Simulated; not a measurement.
S7 at 8 levels of theory: results, times and hardware

S7 has 7 atoms, and is taken here with a charge of +1 and with spin multiplicity 2. A run at the CCSD(T)/def2-SVP level (126 basis functions) needed 41 s, on 4 threads of an Arm Neoverse V1, building on an earlier run.

Neighbour distances: S–S 1.90 to 2.18 Å. No bond of normal length joins S3 and S4, which come within 2.75 Å. Single points, run with an electronic-structure code. Settings: unrestricted; no search from other starts. Hardware for each run: 4 threads of an Arm Neoverse V1.

Method     Basis                      Energy (hartree)  Correlation energy (hartree)  Wall time  Notes
BLYP-D4    def2-TZVP (259 functions)  −2787.21268       –                             9.0 s      started from an earlier run
revPBE-D4  def2-TZVP (259 functions)  −2786.71319       –                             8.0 s      started from an earlier run
r²SCAN-D4  def2-TZVP (259 functions)  −2786.97296       –                             20 s       started from an earlier run
HF         STO-3G (63 functions)      −2751.98537       –                             1.8 s
PBE0-D4    def2-TZVP (259 functions)  −2786.18508       –                             81 s       started from an earlier run
ωB97X-V    def2-TZVP (259 functions)  −2786.66850       –                             51 s       started from an earlier run
MP2        def2-TZVP (259 functions)  −2783.61848       −1.16374                      16 s       35 frozen orbitals; started from an earlier run
CCSD(T)    def2-SVP (126 functions)   −2782.45572       −1.01358                      41 s       35 frozen orbitals; started from an earlier run

No ratio to BLYP-D4/def2-TZVP is drawn for the higher levels, because of different settings or a start from an earlier run. ⟨S²⟩ of the unrestricted determinant reaches 1.73, against 0.75 for a pure spin state. The T1 diagnostic reaches 0.049, so coupled cluster is less dependable here than usual.

The CCSD(T)/def2-SVP run was launched with:
    dft run in.yaml --threads 4 --pin off --events-out ev --progress --plain --max-ram 4787MiB

Each time is the wall time of a single run on a host shared with other jobs, which makes it rough. The times of the program are those of a development build of December 2026. The results hold for the settings shown, and need not be converged.
